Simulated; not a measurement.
# How long does r²SCAN take for InSiNH5Cl3?

InSiNH5Cl3 (SMILES [Cl][InH2-][NH2+][SiH](Cl)Cl) has 11 atoms, and is taken here as neutral and with spin multiplicity 1. A run at the r²SCAN-D4/def2-SVP level (137 basis functions) needed 3.9 s, on 2 threads of an Arm Neoverse V2. Every run below took under ten seconds.

Neighbour distances include: In–Cl 2.29 Å, In–N 2.56 Å, Si–Cl 2.00 to 2.01 Å, Si–N 1.76 Å. Single points, computed with an electronic-structure code. Each one ran with 2 threads of an Arm Neoverse V2.

| Method | Basis | Energy (hartree) | HOMO–LUMO gap (eV) | Wall time | Notes |
| --- | --- | --- | --- | --- | --- |
| r²SCAN-D4 | def2-SVP (137 functions) | −1917.50960 | 5.44 | 3.9 s | no search from other starts; core potential |
| HF | STO-3G (73 functions) | −7389.09500 | – | 0.74 s |  |

No cost ratio is given, since the runs differ in settings.

The r²SCAN-D4/def2-SVP run was launched with `dft run input.yaml --threads 2 --pin off --max-ram 6090MiB --events-out events.jsonl --progress --plain --runs-dir runs`.

Each time is the wall time of a single run on a host shared with other jobs, which makes it rough. The program was a development build of December 2026, and later builds may differ in speed. Unless noted, its times include a search for a lower state from other starts. Results belong to these settings; their convergence is not shown here.
